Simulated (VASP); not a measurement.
# Zr3MnTe4 at 2 levels of theory: results, times and hardware

The system is a crystal of composition Zr3MnTe4. A run at the r²SCAN level (8 atoms, 6×6×6 k mesh) took 18 min in VASP, with 1 MPI rank on an AMD EPYC (Zen 5).

Cell: 8 atoms, space group I-43m, edges of 6.160 Å, angles of 109.5°, 22.50 Å³ per atom. Single points with forces, stress and populations, computed with VASP 6.6.1. Settings: a 6×6×6 k mesh; spin-polarised.

| Method | Basis | Gap (eV) | Pressure (GPa) | Largest force (eV/Å) | Net moment (μB) | Wall time | Hardware | Notes |
| --- | --- | --- | --- | --- | --- | --- | --- | --- |
| PBE | PAW (Mn_pv, Te, Zr_sv), 500 eV | none | 0.0 | 0.009 | 2.31 | 6.3 min | 1 MPI rank, Intel Xeon |  |
| r²SCAN | PAW (Mn_pv, Te, Zr_sv), 550 eV | none | 1.9 | 0.033 | 2.34 | 18 min | 1 MPI rank, AMD EPYC (Zen 5) | also fields on a grid |

No ratio is drawn from the two times, since the runs differ in hardware and settings. The time of r²SCAN includes a first step with PBE, which took 4.7 min.

Each step of the r²SCAN run was launched with `mpirun -np 1 vasp_std > vasp.out`.

Each time is the wall time of a single run on a host shared with other jobs, which makes it rough. Results belong to these settings; their convergence is not shown here.
